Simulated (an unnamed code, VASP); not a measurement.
# CsLi2I3: PBEsol and r²SCAN

The system is a crystal of composition CsLi2I3. A relaxation of cell and atoms at the r²SCAN+rVV10 level (6 atoms, 6×6×6 k mesh) finished in 75 s in the unnamed code, on 2 threads of an Arm Neoverse V1.

Starting cell: 6 atoms, space group P6/mmm, edges of 7.782, 7.782 and 3.977 Å, angles of 90°, 90° and 120°, 34.76 Å³ per atom. Relaxation of cell and atoms, computed with the unnamed code. Settings: plane waves to 500 eV with PAW; a 6×6×6 k mesh; no spin polarisation. r²SCAN+rVV10 took 75 s on 2 threads of an Arm Neoverse V1. Result: relaxed volume 35.59 Å³/atom, gap 2.75 eV.

The cell is the same as at the start above. Single point with forces and stress, run with VASP 6.6.1. Settings: plane waves to 750 eV with PAW (Cs_sv, I, Li_sv); a 6×6×6 k mesh; no spin polarisation. PBEsol result: gap 2.13 eV, pressure 0.0 GPa.

The r²SCAN+rVV10 run was launched with `dft run input.yaml --threads 2 --pin off --max-ram 2211MiB --backend cpu --events-out ev --progress --plain --runs-dir out`.

Times are wall-clock times, each measured once on a host shared with other jobs, which makes it rough. The unnamed code was a development build of December 2026, and later builds may differ in speed. Gaps are read on the k mesh, which can miss the band edges. The results hold for the settings shown, and need not be converged.
